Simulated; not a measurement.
SrLu2O4: results and run times by method

The system is a crystal of composition SrLu2O4. A run at the r²SCAN level (14 atoms, 4×4×4 k mesh) needed 11 s, on 1 thread of an AMD EPYC 9R45 (Zen 5). Every run below took under a minute.

Cell: 14 atoms, space group Fd-3m, edges of 6.751 Å, angles of 60°, 15.54 Å³ per atom. Single points with forces, stress, populations and field gradients, computed with an electronic-structure code. Settings: a 4×4×4 k mesh; no spin polarisation. Hardware for each run: 1 thread of an AMD EPYC 9R45 (Zen 5).

Method  Basis        Gap (eV)  Pressure (GPa)  Largest force (eV/Å)  Wall time  Notes
PBE     PAW, 420 eV  3.29      5.9             0.552                 7.1 s      also fields on a grid
r²SCAN  PAW, 500 eV  3.75      3.0             0.368                 11 s

No ratio is drawn from the two times, since the runs differ in settings.

The r²SCAN run was launched with:
    dft run input.yaml --threads 1 --pin off --max-ram 3072MiB --backend cpu --events-out ev --progress --plain --runs-dir out

Each time is the wall time of a single run on a host shared with other jobs, which makes it rough. The program was a development build of December 2026, and later builds may differ in speed. Gaps are read on the k mesh, which can miss the band edges. The results hold for the settings shown, and need not be converged.
